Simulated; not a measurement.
# What PBE and CCSD(T) cost for C2H8SSi2

C2H8SSi2 (SMILES C[SiH]([SiH3])C=S) has 13 atoms, and is taken here as neutral and with spin multiplicity 1. A run at the CCSD(T)/def2-TZVPP level (300 basis functions) needed 3.5 min, on 4 threads of an Arm Neoverse V2. Every run below took under five minutes.

Neighbour distances include: Si–Si 2.35 Å, C–S 1.61 Å, Si–C 1.86 to 1.88 Å, Si–H 1.49 Å. Single points, computed with an electronic-structure code. Hardware for each run: 4 threads of an Arm Neoverse V2.

| Method | Basis | Energy (hartree) | Correlation energy (hartree) | HOMO–LUMO gap (eV) | Dipole (D) | Wall time | Notes |
| --- | --- | --- | --- | --- | --- | --- | --- |
| PBE-D4 | def2-TZVPP (300 functions) | −1057.66551 | – | 1.57 | 1.49 | 3.0 s | also forces |
| r²SCAN-D4 | def2-TZVPP (300 functions) | −1058.11274 | – | 1.85 | 1.62 | 5.5 s | also forces |
| B3LYP-D4 | def2-TZVPP (300 functions) | −1058.32902 | – | 3.26 | 1.50 | 6.0 s | also forces |
| PBE0-D4 | def2-TZVPP (300 functions) | −1057.76633 | – | 3.66 | – | 3.9 s |  |
| ωB97X-V | def2-TZVPP (300 functions) | −1058.06557 | – | 8.18 | – | 9.5 s |  |
| B2PLYP | def2-TZVPP (300 functions) | −1057.79324 | – | – | – | 8.0 s | 17 frozen orbitals |
| MP2 | def2-QZVPP (564 functions) | −1056.67544 | −0.81310 | – | – | 30 s | 17 frozen orbitals |
| CCSD(T) | def2-TZVPP (300 functions) | −1056.69704 | −0.86734 | – | – | 3.5 min | 17 frozen orbitals |

At the same numerical settings on the same kind of machine, r²SCAN-D4/def2-TZVPP took about 1.9 times as long as PBE-D4/def2-TZVPP, and B3LYP-D4/def2-TZVPP about 2.0 times. No ratio to PBE-D4/def2-TZVPP is drawn for the other higher levels, since the runs differ in settings.

The CCSD(T)/def2-TZVPP run was launched with `dft run in.yaml --threads 4 --pin off --events-out ev --progress --plain --max-ram 10444MiB`.

Times are wall-clock times, each measured once on a shared host, where other jobs can slow it. The times of the program are those of a development build of December 2026. Unless noted, its times include a search for a lower state from other starts. The results hold for the settings shown, and need not be converged.
